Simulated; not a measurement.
# C3H14N4O4V: results and run times by method

C3H14N4O4V has 26 atoms, and is taken here with a charge of +1 and with spin multiplicity 3, which need not be its ground state. A run at the RPA@PBE/def2-TZVP level (470 basis functions) finished in 14 s, on one NVIDIA H100 GPU and 2 threads of an AMD EPYC 7R13 (Zen 3), building on an earlier run. Every run below took under a minute.

Neighbour distances include: V–O 1.89 Å, V–N 2.18 to 2.22 Å, V–C 2.77 to 2.78 Å, C–O 1.22 to 1.35 Å. Single points, computed with an electronic-structure code. Settings: unrestricted; no search from other starts. Each run used one NVIDIA H100 GPU and 2 threads of an AMD EPYC 7R13 (Zen 3).

| Method | Basis | Energy (hartree) | Correlation energy (hartree) | Wall time | Notes |
| --- | --- | --- | --- | --- | --- |
| PBE-D4 | def2-TZVP (470 functions) | −1586.02794 | – | 7.5 s | density fitting; started from an earlier run |
| r²SCAN-D4 | def2-TZVP (470 functions) | −1586.61047 | – | 7.5 s | density fitting; started from an earlier run |
| HF | 6-31G (154 functions) | −1581.60303 | – | 2.5 s |  |
| PBE0-D4 | def2-TZVP (470 functions) | −1586.04516 | – | 12 s | density fitting; started from an earlier run; also forces |
| r²SCAN0-D4 | def2-TZVP (470 functions) | −1586.47619 | – | 8.5 s | density fitting; started from an earlier run |
| ωB97X-V | def2-TZVP (470 functions) | −1586.61345 | – | 14 s | density fitting; started from an earlier run |
| MP2 | def2-TZVP (470 functions) | −1584.83991 | −2.63181 | 14 s | 16 frozen orbitals; started from an earlier run |
| RPA@PBE | def2-TZVP (470 functions) | −1586.13664 | −4.16042 | 14 s | 16 frozen orbitals; started from an earlier run |

No ratio to PBE-D4/def2-TZVP is drawn for the higher levels, because of different settings or a start from an earlier run.

The RPA@PBE/def2-TZVP run was launched with `dft run in.yaml --threads 2 --pin off --events-out ev --progress --plain --max-ram 32768MiB --backend cuda --devices 0, --max-vram 18GiB`.

Each time is the wall time of a single run on a shared host, where other jobs can slow it. Other jobs may have used the GPU too. The program was a development build of December 2026, and later builds may differ in speed. Results belong to these settings; their convergence is not shown here.
